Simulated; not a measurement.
# What r²SCAN and CCSD(T) cost for AlNSO

AlNSO (SMILES N#S[O][Al]) has 4 atoms, and is taken here as neutral and with spin multiplicity 1. A run at the CCSD(T)/def2-TZVPP level (146 basis functions) finished in 33 s, on 1 thread of an Arm Neoverse V2. Every run below took under a minute.

Neighbour distances: S–O 1.73 Å, N–S 1.49 Å, Al–O 1.76 Å. Single points, computed with an electronic-structure code. Each run used 1 thread of an Arm Neoverse V2.
- PBE0 (def2-TZVPD, 166 functions; also forces): 6.0 s; energy −770.24926 hartree, HOMO–LUMO gap 4.06 eV, dipole 2.47 D
- CCSD(T) (def2-TZVPP, 146 functions; 12 frozen orbitals): 33 s; energy −769.51026 hartree, correlation energy −0.72106 hartree

No cost ratio is given, since the runs differ in settings.

Another geometry was used too. Neighbour distances: S–O 1.71 Å, N–S 1.43 Å, Al–O 1.66 Å. Single point, run with an electronic-structure code. Settings: def2-SVP (64 functions); no search from other starts. r²SCAN-D4 took 1.8 s on 1 thread of an Arm Neoverse V2. Result: energy −770.12555 hartree.

The CCSD(T)/def2-TZVPP run was launched with `dft run input.yaml --threads 1 --pin off --max-ram 2610MiB --events-out events.jsonl --progress --plain --runs-dir runs`.

Each time is the wall time of a single run on a host shared with other jobs, which makes it rough. The times of the program are those of a development build of December 2026. Unless noted, its times include a search for a lower state from other starts. The results hold for the settings shown, and need not be converged.
